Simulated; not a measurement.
# Cu3S at 9 levels of theory: results, times and hardware

Cu3S has 4 atoms, and is taken here with a charge of +1 and with spin multiplicity 1. A run at the CCSD(T)/def2-TZVPP level (234 basis functions) needed 21 s, on 4 threads of an Intel Xeon 6975P-C (Granite Rapids), building on an earlier run.

Neighbour distances: Cu–Cu 2.71 Å, Cu–S 2.16 Å. Single points, computed with an electronic-structure code. Settings: no search from other starts. Each one ran with 4 threads of an Intel Xeon 6975P-C (Granite Rapids).

| Method | Basis | Energy (hartree) | Correlation energy (hartree) | HOMO–LUMO gap (eV) | Wall time | Notes |
| --- | --- | --- | --- | --- | --- | --- |
| PBE-D4 | def2-TZVP (172 functions) | −5318.74706 | – | 2.09 | 1.0 s | started from an earlier run |
| r²SCAN-D4 | def2-TZVP (172 functions) | −5319.56627 | – | 2.39 | 2.7 s | started from an earlier run |
| HF | STO-3G (63 functions) | −5253.97226 | – | 6.40 | 1.0 s |  |
| LC-ωPBE | def2-TZVP (172 functions) | −5318.87201 | – | 8.95 | 1.6 s | started from an earlier run |
| PBE0-D4 | def2-TZVP (172 functions) | −5318.76306 | – | 4.34 | 2.7 s | started from an earlier run |
| PBE-QIDH | def2-TZVP (172 functions) | −5317.82224 | – | – | 8.0 s | 32 frozen orbitals; started from an earlier run; also forces |
| MP2 | def2-TZVP (172 functions) | −5315.66494 | −1.44991 | – | 2.2 s | 32 frozen orbitals; started from an earlier run |
| RPA@PBE | def2-TZVP (172 functions) | −5315.88686 | −1.83057 | – | 2.5 s | 32 frozen orbitals; started from an earlier run |
| CCSD(T) | def2-TZVPP (234 functions) | −5315.77906 | −1.56147 | – | 21 s | 32 frozen orbitals; started from an earlier run |

No ratio to PBE-D4/def2-TZVP is drawn for the higher levels, because of different settings or a start from an earlier run.

The CCSD(T)/def2-TZVPP run was launched with `dft run in.yaml --threads 4 --pin off --events-out ev --progress --plain --max-ram 4787MiB`.

Each time is the wall time of a single run on a host shared with other jobs, which makes it rough. The program was a development build of December 2026, and later builds may differ in speed. Results belong to these settings; their convergence is not shown here.
